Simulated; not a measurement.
# The cost of calculations on C2H10B2N2

C2H10B2N2 (SMILES BNB(N)CC) has 16 atoms, and is taken here as neutral and with spin multiplicity 1. A run at the CCSD(T)/def2-SVP level (134 basis functions) took 18 s, on 4 threads of an Arm Neoverse V1. Every run below took under a minute.

Neighbour distances include: C–C 1.54 Å, B–N 1.40 to 1.47 Å, B–C 1.59 Å, N–H 1.01 to 1.02 Å. Single points, computed with an electronic-structure code. Hardware for each run: 4 threads of an Arm Neoverse V1.

| Method | Basis | Energy (hartree) | Correlation energy (hartree) | Wall time | Notes |
| --- | --- | --- | --- | --- | --- |
| MP2 | def2-TZVPP (326 functions) | −241.02600 | −0.97863 | 6.0 s | 6 frozen orbitals |
| CCSD(T) | def2-SVP (134 functions) | −240.67170 | −0.89085 | 18 s | 6 frozen orbitals |

No ratio is drawn from the two times, since the runs differ in settings.

Another geometry was used too. Neighbour distances include: C–C 1.53 Å, B–N 1.39 to 1.44 Å, B–C 1.60 Å, N–H 1.00 to 1.01 Å. Single point, computed with an electronic-structure code. Settings: def2-SVP (134 functions); no search from other starts. r²SCAN-D4 took 1.9 s on 4 threads of an Arm Neoverse V1. Result: energy −241.22604 hartree.

The CCSD(T)/def2-SVP run was launched with `dft run input.yaml --threads 4 --pin off --max-ram 7830MiB --events-out events.jsonl --progress --plain --runs-dir runs`.

Times are wall-clock times, each measured once on a host shared with other jobs, which makes it rough. The times of the program are those of a development build of December 2026. Unless noted, its times include a search for a lower state from other starts. Results belong to these settings; their convergence is not shown here.
